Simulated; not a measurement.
# The cost of calculations on C2Si

C2Si has 3 atoms, and is taken here with a charge of +1 and with spin multiplicity 2. A run at the SC-NEVPT2(9,9)/cc-pVDZ level (46 basis functions) needed 20 s, on 1 thread of an Arm Neoverse V1.

Neighbour distances: Si–C 1.73 to 1.77 Å. Single points, computed with an electronic-structure code.

| Method | Basis | Energy (hartree) | Correlation energy (hartree) | Wall time | Hardware | Notes |
| --- | --- | --- | --- | --- | --- | --- |
| PBE | cc-pVTZ (94 functions) | −364.75950 | – | 7.5 s | 1 × NVIDIA H100 + 2 threads, AMD EPYC 7R13 (Zen 3) | unrestricted |
| r²SCAN | cc-pVTZ (94 functions) | −364.93852 | – | 13 s | 1 × NVIDIA H100 + 2 threads, AMD EPYC 7R13 (Zen 3) | unrestricted; also forces |
| HF | cc-pVTZ (94 functions) | −364.09634 | – | 5.5 s | 1 thread, AMD EPYC 7R13 (Zen 3) | unrestricted |
| B3LYP | cc-pVTZ (94 functions) | −365.01547 | – | 10 s | 1 × NVIDIA H100 + 2 threads, AMD EPYC 7R13 (Zen 3) | unrestricted |
| PBE0 | cc-pVTZ (94 functions) | −364.77831 | – | 7.0 s | 1 × NVIDIA H100 + 2 threads, AMD EPYC 7R13 (Zen 3) | unrestricted; also forces |
| ωB97X-V | cc-pVTZ (94 functions) | −364.90600 | – | 7.0 s | 1 × NVIDIA H100 + 2 threads, AMD EPYC 7R13 (Zen 3) | unrestricted |
| B2PLYP | cc-pVTZ (94 functions) | −364.80395 | – | 9.0 s | 1 × NVIDIA H100 + 2 threads, AMD EPYC 7R13 (Zen 3) | 7 frozen orbitals; unrestricted |
| MP2 | cc-pVDZ (46 functions) | −364.17704 | −0.24644 | 4.6 s | 1 thread, Arm Neoverse V1 | 7 frozen orbitals; restricted open-shell; also forces |
| RPA@PBE | cc-pVTZ (94 functions) | −364.56274 | −0.58529 | 25 s | 1 × NVIDIA H100 + 2 threads, AMD EPYC 7R13 (Zen 3) | 7 frozen orbitals; unrestricted |
| SC-NEVPT2(9,9) | cc-pVDZ (46 functions) | −364.28343 | – | 20 s | 1 thread, Arm Neoverse V1 | frozen core; restricted open-shell |

No ratio to PBE/cc-pVTZ is drawn for the higher levels, because of different hardware or settings or searches for a lower state. ⟨S²⟩ of the unrestricted determinant reaches 3.47, against 0.75 for a pure spin state.

The SC-NEVPT2(9,9)/cc-pVDZ run was launched with `dft run in.yaml --threads 1 --pin off --events-out ev --progress --plain --max-ram 2393MiB`.

Times are wall-clock times, each measured once on a shared host, where other jobs can slow it. Other jobs may have used the GPU too. The program was a development build of December 2026, and later builds may differ in speed. Unless noted, its times include a search for a lower state from other starts. The results hold for the settings shown, and need not be converged.
